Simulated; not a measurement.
# How long does r²SCAN take for C5H6BrCl?

C5H6BrCl has 13 atoms, and is taken here as neutral and with spin multiplicity 1. A run at the r²SCAN-D4/def2-SVP level (150 basis functions) took 1.2 s, on 4 threads of an Intel Xeon 6975P-C (Granite Rapids). Every run below took under ten seconds.

Neighbour distances: C–Br 1.95 Å, C–Cl 1.77 Å, C–C 1.53 to 1.88 Å, C–H 1.08 to 1.09 Å. Single points, run with an electronic-structure code. Hardware for each run: 4 threads of an Intel Xeon 6975P-C (Granite Rapids).
- r²SCAN-D4 (def2-SVP, 150 functions; no search from other starts): 1.2 s; energy −3227.67263 hartree
- HF (STO-3G, 58 functions): 0.22 s; energy −3189.70551 hartree

No cost ratio is given, since the runs differ in settings.

The r²SCAN-D4/def2-SVP run was launched with `dft run input.yaml --threads 4 --pin off --max-ram 7830MiB --events-out events.jsonl --progress --plain --runs-dir runs`.

Each time is the wall time of a single run on a shared host, where other jobs can slow it. The times of the program are those of a development build of December 2026. Unless noted, its times include a search for a lower state from other starts. The results hold for the settings shown, and need not be converged.
